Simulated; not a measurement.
# Timings for W3Re4P: PBE and r²SCAN

The system is a crystal of composition W3Re4P. A run at the r²SCAN level (8 atoms, 10×10×4 k mesh) needed 29 s, on 1 thread of an Intel Xeon 6975P-C (Granite Rapids).

Cell: 8 atoms, space group P4/mmm, edges of 3.088, 3.088 and 12.602 Å, angles of 90°, 15.02 Å³ per atom. Single points with forces and stress, run with an electronic-structure code. Settings: no spin polarisation. Hardware for each run: 1 thread of an Intel Xeon 6975P-C (Granite Rapids).
- PBE (plane waves to 420 eV with PAW; 8×8×2 mesh): 7.4 s; no gap, pressure −0.1 GPa, largest force 0.039 eV/Å
- r²SCAN (plane waves to 500 eV with PAW; 10×10×4 mesh): 29 s; no gap, pressure −5.2 GPa, largest force 0.149 eV/Å

No ratio is drawn from the two times, since the runs differ in settings.

The r²SCAN run was launched with `dft run input.yaml --threads 1 --pin off --max-ram 2560MiB --backend cpu --events-out ev --progress --plain --runs-dir out`.

Each time is the wall time of a single run on a host shared with other jobs, which makes it rough. The times of the program are those of a development build of December 2026. Results belong to these settings; their convergence is not shown here.
